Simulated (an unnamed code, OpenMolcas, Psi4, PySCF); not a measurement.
# How long does CCSD(T) take for SiF4?

SiF4 has 5 atoms, and is taken here with a charge of −1 and with spin multiplicity 2. A run at the CCSD(T)/def2-SVP level (74 basis functions) needed 9.6 s in the unnamed code, on 1 thread of an Arm Neoverse V2.

Neighbour distances: Si–F 1.66 to 1.70 Å. Single points, run with the unnamed code. Settings: def2-SVP (74 functions); unrestricted. Each run used 1 thread of an Arm Neoverse V2.

| Method | Energy (hartree) | Correlation energy (hartree) | Wall time | Notes |
| --- | --- | --- | --- | --- |
| BLYP | −688.64083 | – | 2.4 s |  |
| PBE | −688.15494 | – | 2.4 s |  |
| r²SCAN | −688.49662 | – | 6.6 s |  |
| HF | −686.49043 | – | 0.87 s |  |
| B3LYP | −688.69586 | – | 3.3 s |  |
| PBE0-D4 | −688.18689 | – | 3.3 s |  |
| ωB97M-V | −688.56774 | – | 15 s |  |
| B2PLYP | −688.26829 | – | 4.2 s | 9 frozen orbitals |
| MP2 | −687.31897 | −0.82853 | 1.1 s | 9 frozen orbitals |
| RPA@PBE | −687.63756 | −1.19996 | 3.3 s | 9 frozen orbitals |
| CCSD(T) | −687.33948 | −0.84904 | 9.6 s | 9 frozen orbitals |

No ratio to PBE is drawn for the higher levels, because of different settings or searches for a lower state. MP2 gives 98 % of the correlation energy of CCSD(T).

Another geometry was used too. Neighbour distances: Si–F 1.56 Å. Single points, computed with Psi4 1.11. Settings: 6-311+G** (118 functions); unrestricted.

| Method | Energy (hartree) | Correlation energy (hartree) | Notes |
| --- | --- | --- | --- |
| PBE | −688.69876 | – |  |
| M06-L | −689.11865 | – | also forces |
| HF | −687.02149 | – | also forces |
| PBE0 | −688.71573 | – | also forces |
| B2PLYP | −688.83931 | – | 9 frozen orbitals; density fitting for correlation |
| MP2 | −687.94704 | −0.92555 | 9 frozen orbitals |
| MP3 | −687.92726 | −0.90577 | 9 frozen orbitals |

The highest filled level lies above zero in at least one run, where the extra charge is then held only by the finite basis.

The geometry is the same as just above. Single points, computed with PySCF 2.14.0. Settings: 6-311+G** (118 functions); unrestricted. Each run used 1 thread of an Arm Neoverse V1.

| Method | Energy (hartree) | Notes |
| --- | --- | --- |
| PBE | −688.69876 |  |
| r²SCAN | −689.03450 |  |
| B3LYP | −689.24343 |  |
| B2PLYP | −688.83931 | 9 frozen orbitals |

The highest filled level lies above zero in at least one run, where the extra charge is then held only by the finite basis.

The geometry is the same as just above. Single points, computed with OpenMolcas 26.06. Settings: 6-311+G** (118 functions); unrestricted. Each run used 1 thread of an Intel Xeon Platinum 8259CL (Cascade Lake).

| Method | Energy (hartree) |
| --- | --- |
| PBE | −688.69876 |
| r²SCAN | −689.03451 |
| HF | −687.02149 |
| B3LYP | −689.24343 |

The highest filled level lies above zero in at least one run, where the extra charge is then held only by the finite basis.

The CCSD(T)/def2-SVP run was launched with `dft run in.yaml --threads 1 --pin off --max-ram 3480MiB --events-out events.jsonl --progress --plain --runs-dir runs`.

Times are wall-clock times, each measured once on a shared host, where other jobs can slow it. The times of the unnamed code are those of a development build of December 2026. Unless noted, its times include a search for a lower state from other starts. Results belong to these settings; their convergence is not shown here.
